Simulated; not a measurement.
# How long does MP2 take for CH2F2OSi?

CH2F2OSi (SMILES [CH]=[O+][SiH](F)F) has 7 atoms, and is taken here with a charge of +1 and with spin multiplicity 2. A run at the MP2/def2-TZVPP level (194 basis functions) took 3.0 s, on 2 threads of an Intel Xeon 6975P-C (Granite Rapids).

Neighbour distances include: Si–F 1.58 Å, Si–O 1.87 Å, C–O 1.21 Å, Si–H 1.45 Å. Single points, run with an electronic-structure code. Settings: unrestricted. Each run used 2 threads of an Intel Xeon 6975P-C (Granite Rapids).

| Method | Basis | Energy (hartree) | Correlation energy (hartree) | Wall time | Notes |
| --- | --- | --- | --- | --- | --- |
| PBE0 | def2-TZVPD (218 functions) | −603.17527 | – | 4.8 s | also forces |
| MP2 | def2-TZVPP (194 functions) | −602.61753 | −0.94742 | 3.0 s | 9 frozen orbitals |
| CCSD(T) | def2-SVP (84 functions) | −601.92895 | −0.77418 | 7.5 s | 9 frozen orbitals |

No ratio to PBE0/def2-TZVPD is drawn for MP2/def2-TZVPP or CCSD(T)/def2-SVP, since the runs differ in settings.

Another geometry was used too. Neighbour distances include: Si–F 1.56 Å, Si–O 1.81 Å, C–O 1.19 Å, Si–H 1.43 Å. Single point, run with an electronic-structure code. Settings: def2-SVP (84 functions); unrestricted; no search from other starts. r²SCAN-D4 took 1.3 s on 2 threads of an Intel Xeon 6975P-C (Granite Rapids). Result: energy −602.94187 hartree.

The MP2/def2-TZVPP run was launched with `dft run input.yaml --threads 2 --pin off --max-ram 4350MiB --events-out events.jsonl --progress --plain --runs-dir runs`.

Each time is the wall time of a single run on a shared host, where other jobs can slow it. The times of the program are those of a development build of December 2026. Unless noted, its times include a search for a lower state from other starts. Results belong to these settings; their convergence is not shown here.
